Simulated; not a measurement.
# Hf6TaO16: results and run times by method

The system is a supercell of composition Hf6TaO16 with a charge of −3 per cell. A run at the HSE06 level (23 atoms, 1×1×1 shifted k mesh) took 15 s, on one NVIDIA H100 GPU and 2 threads of an AMD EPYC 7R13 (Zen 3). Every run below took under a minute.

Cell: 23 atoms, edges of 7.471, 6.784 and 7.336 Å, angles of 63.8°, 65.7° and 61.7°, 12.35 Å³ per atom. Single points with forces, run with an electronic-structure code. Settings: no spin polarisation. Hardware for each run: one NVIDIA H100 GPU and 2 threads of an AMD EPYC 7R13 (Zen 3).

| Method | Basis | k mesh | Gap (eV) | Largest force (eV/Å) | Wall time |
| --- | --- | --- | --- | --- | --- |
| PBE | PAW (an earlier set), 420 eV | 2×2×2 shifted | 3.41 | 0.251 | 3.7 s |
| r²SCAN | PAW (an earlier set), 500 eV | 1×1×1 shifted | 3.86 | 0.475 | 7.4 s |
| HSE06 | PAW (an earlier set), 420 eV | 1×1×1 shifted | 4.98 | 0.828 | 15 s |

No ratio to PBE is drawn for r²SCAN or HSE06, since the runs differ in settings.

Times are wall-clock times, each measured once on a host shared with other jobs, which makes it rough. Other jobs may have used the GPU too. The times of the program are those of a development build of December 2026. Gaps lie between the cell's highest filled and lowest empty level on the k mesh. The 1×1×1 mesh is coarse, and a denser one would cost more. The results hold for the settings shown, and need not be converged.
